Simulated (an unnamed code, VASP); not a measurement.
# What r²SCAN cost for ZrNbN3

The system is a crystal of composition ZrNbN3. A relaxation of cell and atoms at the r²SCAN+rVV10 level (10 atoms, 6×6×6 k mesh) finished in 20 s in the unnamed code, on 4 threads of an Arm Neoverse V1.

Starting cell: 10 atoms, space group Pm-3m, edges of 5.594 Å, angles of 60°, 12.38 Å³ per atom. Relaxation of cell and atoms, computed with the unnamed code. Further output: fields on a grid. Settings: plane waves to 500 eV with PAW; a 6×6×6 k mesh; no spin polarisation. r²SCAN+rVV10 took 20 s on 4 threads of an Arm Neoverse V1. Result: relaxed volume 12.49 Å³/atom, no gap.

The cell is the same as at the start above. Single point with fields on a grid, run with VASP 6.6.1. Settings: plane waves to 600 eV with PAW (N, Nb_sv, Zr_sv); a 6×6×6 k mesh; no spin polarisation; PBEsol. Result: no gap, pressure −0.5 GPa.

The r²SCAN+rVV10 run was launched with `dft run input.yaml --threads 4 --pin off --max-ram 4608MiB --backend cpu --events-out ev --progress --plain --runs-dir out`.

Times are wall-clock times, each measured once on a host shared with other jobs, which makes it rough. The times of the unnamed code are those of a development build of December 2026. Results belong to these settings; their convergence is not shown here.
